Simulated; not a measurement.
# C24H14 at 4 levels of theory: results, times and hardware

C24H14 has 38 atoms, and is taken here with a charge of +1 and with spin multiplicity 2. A run at the B3LYP/def2-TZVP level (828 basis functions) needed 4.6 min, on 8 threads of an Arm Neoverse V1.

Neighbour distances: C–C 1.38 to 1.46 Å, C–H 1.09 Å. Single points, computed with an electronic-structure code. Settings: def2-TZVP (828 functions); unrestricted. Each run used 8 threads of an Arm Neoverse V1.
- PBE: 80 s; energy −921.94054 hartree
- HF: 23 min; energy −917.15365 hartree
- B3LYP: 4.6 min; energy −923.11566 hartree
- PBE0: 4.7 min; energy −922.01519 hartree

No ratio to PBE is drawn for B3LYP or PBE0, because of searches for a lower state. ⟨S²⟩ of the unrestricted determinant reaches 2.55, against 0.75 for a pure spin state.

The B3LYP run was launched with `dft run input.yaml --threads 8 --pin off --max-ram 20480MiB --backend cpu --events-out ev --progress --plain --runs-dir out`.

Times are wall-clock times, each measured once on a host shared with other jobs, which makes it rough. The program was a development build of December 2026, and later builds may differ in speed. Unless noted, its times include a search for a lower state from other starts. Results belong to these settings; their convergence is not shown here.
